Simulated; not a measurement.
# C5H8BCl at 3 levels of theory: results, times and hardware

C5H8BCl (SMILES C=CC(=C)CBCl) has 15 atoms, and is taken here as neutral and with spin multiplicity 1. A run at the CCSD(T)/def2-SVP level (142 basis functions) needed 25 s, on 4 threads of an Arm Neoverse V1. Every run below took under a minute.

Neighbour distances include: B–Cl 1.76 Å, C–C 1.34 to 1.51 Å, B–C 1.57 Å, C–H 1.09 to 1.11 Å. Single points, run with an electronic-structure code. Each run used 4 threads of an Arm Neoverse V1.

| Method | Basis | Energy (hartree) | Correlation energy (hartree) | Wall time | Notes |
| --- | --- | --- | --- | --- | --- |
| MP2 | def2-TZVPP (340 functions) | −679.37712 | −1.10304 | 9.9 s | 11 frozen orbitals |
| CCSD(T) | def2-SVP (142 functions) | −678.87514 | −0.99489 | 25 s | 11 frozen orbitals |

No cost ratio is given, since the runs differ in settings.

Another geometry was used too. Neighbour distances include: B–Cl 1.69 Å, C–C 1.33 to 1.51 Å, B–C 1.59 Å, C–H 1.08 to 1.09 Å. Single point, computed with an electronic-structure code. Settings: def2-SVP (142 functions); no search from other starts. r²SCAN-D4 took 1.9 s on 4 threads of an Arm Neoverse V1. Result: energy −679.91473 hartree.

The CCSD(T)/def2-SVP run was launched with `dft run input.yaml --threads 4 --pin off --max-ram 7830MiB --events-out events.jsonl --progress --plain --runs-dir runs`.

Times are wall-clock times, each measured once on a host shared with other jobs, which makes it rough. The program was a development build of December 2026, and later builds may differ in speed. Unless noted, its times include a search for a lower state from other starts. The results hold for the settings shown, and need not be converged.
